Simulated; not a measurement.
# How long does CCSD(T) take for C5H11BS?

C5H11BS (SMILES CSB(C)C1CC1) has 18 atoms, and is taken here as neutral and with spin multiplicity 1. A run at the CCSD(T)/def2-SVP level (157 basis functions) finished in 41 s, on 4 threads of an Arm Neoverse V1. Every run below took under a minute.

Neighbour distances include: C–S 1.81 Å, B–S 1.79 Å, C–C 1.48 to 1.52 Å, B–C 1.55 to 1.58 Å. Single points, computed with an electronic-structure code. Each run used 4 threads of an Arm Neoverse V1.

| Method | Basis | Energy (hartree) | Correlation energy (hartree) | Wall time | Notes |
| --- | --- | --- | --- | --- | --- |
| MP2 | def2-TZVPP (382 functions) | −619.19989 | −1.13819 | 11 s | 11 frozen orbitals |
| CCSD(T) | def2-SVP (157 functions) | −618.72436 | −1.03702 | 41 s | 11 frozen orbitals |

No ratio is drawn from the two times, since the runs differ in settings.

Another geometry was used too. Neighbour distances include: C–S 1.83 Å, B–S 1.78 Å, C–C 1.48 to 1.52 Å, B–C 1.56 to 1.58 Å. Single point, computed with an electronic-structure code. Settings: def2-SVP (157 functions); no search from other starts. r²SCAN-D4 took 2.1 s on 4 threads of an Arm Neoverse V1. Result: energy −619.75843 hartree.

The CCSD(T)/def2-SVP run was launched with `dft run input.yaml --threads 4 --pin off --max-ram 7830MiB --events-out events.jsonl --progress --plain --runs-dir runs`.

Each time is the wall time of a single run on a shared host, where other jobs can slow it. The program was a development build of December 2026, and later builds may differ in speed. Unless noted, its times include a search for a lower state from other starts. Results belong to these settings; their convergence is not shown here.
